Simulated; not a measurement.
# CH2ClSi at 3 levels of theory: results, times and hardware

CH2ClSi (SMILES [SiH+]=CCl) has 5 atoms, and is taken here with a charge of +1 and with spin multiplicity 1. A geometry optimisation at the PBE0-D4/def2-TZVP level (117 basis functions) took 53 s, on 2 threads of an Arm Neoverse V1.

Neighbour distances: C–Cl 1.74 Å, Si–C 1.77 Å, Si–H 1.45 Å, C–H 1.09 Å. Single points, computed with an electronic-structure code. Hardware for each run: 2 threads of an Arm Neoverse V2.

| Method | Basis | Energy (hartree) | Wall time | Notes |
| --- | --- | --- | --- | --- |
| r²SCAN-D4 | def2-SVP (60 functions) | −788.21352 | 0.76 s | no search from other starts |
| HF | STO-3G (25 functions) | −778.36921 | 0.06 s |  |

No cost ratio is given, since the runs differ in settings.

Neighbour distances at the start: C–Cl 1.66 Å, Si–C 1.86 Å, Si–H 1.53 Å, C–H 1.12 Å. Geometry optimisation, run with an electronic-structure code. Settings: def2-TZVP (117 functions). PBE0-D4 took 53 s on 2 threads of an Arm Neoverse V1. Result: energy −788.38067 hartree.

The PBE0-D4/def2-TZVP run was launched with `dft run in.yaml --threads 2 --pin off --events-out ev --progress --plain --max-ram 4352MiB`.

Times are wall-clock times, each measured once on a host shared with other jobs, which makes it rough. The program was a development build of December 2026, and later builds may differ in speed. Unless noted, its times include a search for a lower state from other starts. The results hold for the settings shown, and need not be converged.
